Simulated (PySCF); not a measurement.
# How long does PBE0 take for C5H13PS?

C5H13PS (SMILES CSCPC(C)C) has 20 atoms, and is taken here as neutral and with spin multiplicity 1. An NMR calculation at the PBE0/pcSseg-1 level (198 basis functions) needed 34 s in PySCF, on 1 thread of an Arm Neoverse V1.

Neighbour distances include: C–S 1.81 to 1.83 Å, C–P 1.86 to 1.88 Å, C–C 1.53 Å, P–H 1.40 Å. NMR calculations, computed with PySCF 2.14.0 (with in-house routines). Settings: density fitting. Each one ran with 1 thread of an Arm Neoverse V1.
- BP86 (MINI, 56 functions): 13 s; mean C shielding 193.3 ppm, mean H shielding 29.28 ppm, HOMO–LUMO gap 5.70 eV
- HSE06 (6-31G*, 132 functions; also field gradients): 37 s; mean C shielding 172.2 ppm, mean H shielding 30.51 ppm, HOMO–LUMO gap 6.33 eV
- PBE0 (pcSseg-1, 198 functions; also field gradients): 34 s; mean C shielding 161.6 ppm, mean H shielding 29.86 ppm, HOMO–LUMO gap 6.98 eV

No ratio to BP86/MINI is drawn for HSE06/6-31G* or PBE0/pcSseg-1, since the runs differ in settings.

Times are wall-clock times, each measured once on a host shared with other jobs, which makes it rough. Results belong to these settings; their convergence is not shown here.
